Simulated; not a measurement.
# The cost of calculations on Al13N13H30

Al13N13H30 has 56 atoms, and is taken here as neutral and with spin multiplicity 3, which need not be its ground state. A run at the PBE0-D4/def2-SVP level (566 basis functions) needed 64 s, on one NVIDIA H100 GPU and 2 threads of an AMD EPYC 7R13 (Zen 3).

Neighbour distances: Al–N 1.86 to 1.97 Å, Al–H 1.59 to 1.61 Å, N–H 1.03 Å. Single points, computed with an electronic-structure code. Settings: def2-SVP (566 functions); unrestricted; no search from other starts; density fitting. Each run used one NVIDIA H100 GPU and 2 threads of an AMD EPYC 7R13 (Zen 3).

| Method | Energy (hartree) | Wall time | Notes |
| --- | --- | --- | --- |
| PBE-D4 | −3878.50758 | 27 s | started from an earlier run |
| PBE0-D4 | −3878.87151 | 64 s |  |

No ratio is drawn from the two times, since the runs differ in settings.

The PBE0-D4 run was launched with `dft run in.yaml --threads 2 --pin off --events-out ev --progress --plain --max-ram 22528MiB --backend cuda --devices 0, --max-vram 18GiB`.

Each time is the wall time of a single run on a shared host, where other jobs can slow it. Other jobs may have used the GPU too. The times of the program are those of a development build of December 2026. Results belong to these settings; their convergence is not shown here.
